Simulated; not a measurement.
# Timings for C4H9F3NV: ωB97 and r²SCAN50

C4H9F3NV has 18 atoms, and is taken here with a charge of −1 and with spin multiplicity 2. A run at the r²SCAN50/aug-cc-pVDZ level (324 basis functions) took 2.2 min, on one NVIDIA H100 GPU and 4 threads of an AMD EPYC 7R13 (Zen 3).

Neighbour distances include: V–F 1.74 Å, V–N 1.59 Å, C–N 1.43 Å, C–C 1.53 Å. Single point with forces, run with an electronic-structure code. Settings: 6-31G* (164 functions); unrestricted. ωB97 took 3.4 min on 4 threads of an AMD EPYC 7R13 (Zen 3). Result: energy −1456.19769 hartree.

Another geometry was used too. Neighbour distances: V–F 2.17 Å, V–N 1.99 Å, C–N 1.79 Å. No bond of normal length joins its 13 pieces, which come within 1.36 Å. The geometry need not be a minimum. Single point with forces, computed with an electronic-structure code. Settings: aug-cc-pVDZ (324 functions); unrestricted. r²SCAN50 took 2.2 min on one NVIDIA H100 GPU and 4 threads of an AMD EPYC 7R13 (Zen 3). Result: energy −1455.41550 hartree.

⟨S²⟩ of the unrestricted determinant reaches 2.15, against 0.75 for a pure spin state.

The r²SCAN50/aug-cc-pVDZ run was launched with `dft run in.yaml --threads 4 --pin off --events-out ev --progress --plain --max-ram 46080MiB --backend cuda --devices 0, --max-vram 37GiB`.

Each time is the wall time of a single run on a host shared with other jobs, which makes it rough. Other jobs may have used the GPU too. The times of the program are those of a development build of December 2026. Unless noted, its times include a search for a lower state from other starts. The results hold for the settings shown, and need not be converged.
